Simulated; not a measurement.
How long does r²SCAN take for BSiH2F?

BSiH2F has 5 atoms, and is taken here with a charge of −1 and with spin multiplicity 2. A run at the r²SCAN-D4/def2-SVPD level (83 basis functions) needed 7.5 s, on 1 thread of an Intel Xeon 6975P-C (Granite Rapids). Every run below took under ten seconds.

Neighbour distances: B–Si 1.88 Å, B–H 1.19 to 1.20 Å. No bond of normal length joins BSiH2 and F, which come within 11.05 Å. Single points, run with an electronic-structure code. Settings: unrestricted. Each run used 1 thread of an Intel Xeon 6975P-C (Granite Rapids).

Method     Basis                     Energy (hartree)  Wall time  Notes
r²SCAN-D4  def2-SVPD (83 functions)  −415.02450        7.5 s      no search from other starts
HF         STO-3G (21 functions)     −408.80780        0.95 s

No cost ratio is given, since the runs differ in settings. ⟨S²⟩ of the unrestricted determinant reaches 1.27, against 0.75 for a pure spin state.

The r²SCAN-D4/def2-SVPD run was launched with:
    dft run input.yaml --threads 1 --pin off --max-ram 2610MiB --events-out events.jsonl --progress --plain --runs-dir runs

Times are wall-clock times, each measured once on a host shared with other jobs, which makes it rough. The times of the program are those of a development build of December 2026. Unless noted, its times include a search for a lower state from other starts. The results hold for the settings shown, and need not be converged.
